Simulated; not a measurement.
# How long does CCSD(T) take for CH3Cl2In?

CH3Cl2In (SMILES Cl[CH2][InH][Cl]) has 7 atoms, and is taken here as neutral and with spin multiplicity 1. A run at the CCSD(T)/def2-SVP level (91 basis functions) finished in 21 s, on 1 thread of an AMD EPYC (Zen 3). Every run below took under a minute.

Neighbour distances include: In–Cl 2.38 Å, In–C 2.18 Å, C–Cl 1.82 Å, In–H 1.72 Å. Single points, run with an electronic-structure code. Settings: core potential. Each one ran with 1 thread of an AMD EPYC (Zen 3).
- PBE0 (def2-TZVPD, 212 functions; also forces): 34 s; energy −1150.17170 hartree, HOMO–LUMO gap 5.85 eV, dipole 3.23 D
- MP2 (def2-TZVPP, 207 functions; 15 frozen orbitals): 20 s; energy −1148.73663 hartree, correlation energy −0.83558 hartree
- CCSD(T) (def2-SVP, 91 functions; 15 frozen orbitals): 21 s; energy −1148.08388 hartree, correlation energy −0.55222 hartree

No ratio to PBE0/def2-TZVPD is drawn for MP2/def2-TZVPP or CCSD(T)/def2-SVP, since the runs differ in settings.

The CCSD(T)/def2-SVP run was launched with `dft run input.yaml --threads 1 --pin off --max-ram 2610MiB --events-out events.jsonl --progress --plain --runs-dir runs`.

Times are wall-clock times, each measured once on a host shared with other jobs, which makes it rough. The times of the program are those of a development build of December 2026. Unless noted, its times include a search for a lower state from other starts. The results hold for the settings shown, and need not be converged.
